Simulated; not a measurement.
Si2H2OF: results and run times by method

Si2H2OF (SMILES [O][SiH2][Si]F) has 6 atoms, and is taken here as neutral and with spin multiplicity 2. A run at the r²SCAN-D4/def2-SVP level (74 basis functions) took 7.5 s, on 1 thread of an Intel Xeon at 2.5 GHz (Skylake/Cascade Lake). Every run below took under ten seconds.

Neighbour distances: Si–Si 2.44 Å, Si–F 1.63 Å, Si–O 1.52 Å, Si–H 1.47 Å. Single points, run with an electronic-structure code. Settings: unrestricted. Each one ran with 1 thread of an Intel Xeon at 2.5 GHz (Skylake/Cascade Lake).

Method     Basis                    Energy (hartree)  Wall time  Notes
r²SCAN-D4  def2-SVP (74 functions)  −754.76997        7.5 s      no search from other starts
HF         STO-3G (30 functions)    −744.15747        4.5 s

No cost ratio is given, since the runs differ in settings. A busy host probably lengthened the run of HF/STO-3G.

The r²SCAN-D4/def2-SVP run was launched with:
    dft run input.yaml --threads 1 --pin off --max-ram 2610MiB --events-out events.jsonl --progress --plain --runs-dir runs

Each time is the wall time of a single run on a host shared with other jobs, which makes it rough. The program was a development build of December 2026, and later builds may differ in speed. Unless noted, its times include a search for a lower state from other starts. The results hold for the settings shown, and need not be converged.
